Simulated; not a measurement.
# Timings for CO: PBE and r²SCAN

The system is a crystal of composition CO. A relaxation of cell and atoms at the r²SCAN level (2 atoms, 6×6×6 k mesh) needed 5.1 s, on 1 thread of an Intel Xeon 6975P-C (Granite Rapids). Every run below took under ten seconds.

Starting cell: 2 atoms, space group Pm-3m, edges of 2.904 Å, angles of 90°, 12.24 Å³ per atom. Relaxations of cell and atoms, computed with an electronic-structure code. Settings: a 6×6×6 k mesh.
- PBE (plane waves to 420 eV with PAW; spin-polarised; also populations): 8.9 s on 1 thread of an Arm Neoverse V1; relaxed volume 7.79 Å³/atom, no gap
- r²SCAN (plane waves to 500 eV with PAW; no spin polarisation): 5.1 s on 1 thread of an Intel Xeon 6975P-C (Granite Rapids); relaxed volume 7.75 Å³/atom, no gap

No ratio is drawn from the two times, since the runs differ in hardware and settings.

The r²SCAN run was launched with `dft run input.yaml --threads 1 --pin off --max-ram 2560MiB --backend cpu --events-out ev --progress --plain --runs-dir out`.

Each time is the wall time of a single run on a shared host, where other jobs can slow it. The program was a development build of December 2026, and later builds may differ in speed. Some runs may not have reached the lowest state. Results belong to these settings; their convergence is not shown here.
